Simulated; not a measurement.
GeSi2HF2 at 2 levels of theory: results, times and hardware

GeSi2HF2 has 6 atoms, and is taken here as neutral and with spin multiplicity 2. A run at the r²SCAN-D4/def2-SVP level (101 basis functions) finished in 2.3 s, on 2 threads of an Intel Xeon 6975P-C (Granite Rapids). Every run below took under ten seconds.

Neighbour distances: Ge–Si 2.86 Å, Ge–F 1.90 to 1.91 Å, Si–Si 2.17 Å, Si–H 1.49 Å. Single points, run with an electronic-structure code. Settings: unrestricted. Hardware for each run: 2 threads of an Intel Xeon 6975P-C (Granite Rapids).

Method     Basis                     Energy (hartree)  Wall time  Notes
r²SCAN-D4  def2-SVP (101 functions)  −2855.48137       2.3 s      no search from other starts
HF         STO-3G (47 functions)     −2819.39239       2.0 s

No cost ratio is given, since the runs differ in settings. ⟨S²⟩ of the unrestricted determinant reaches 1.43, against 0.75 for a pure spin state.

The r²SCAN-D4/def2-SVP run was launched with:
    dft run input.yaml --threads 2 --pin off --max-ram 4350MiB --events-out events.jsonl --progress --plain --runs-dir runs

Times are wall-clock times, each measured once on a host shared with other jobs, which makes it rough. The program was a development build of December 2026, and later builds may differ in speed. Unless noted, its times include a search for a lower state from other starts. The results hold for the settings shown, and need not be converged.
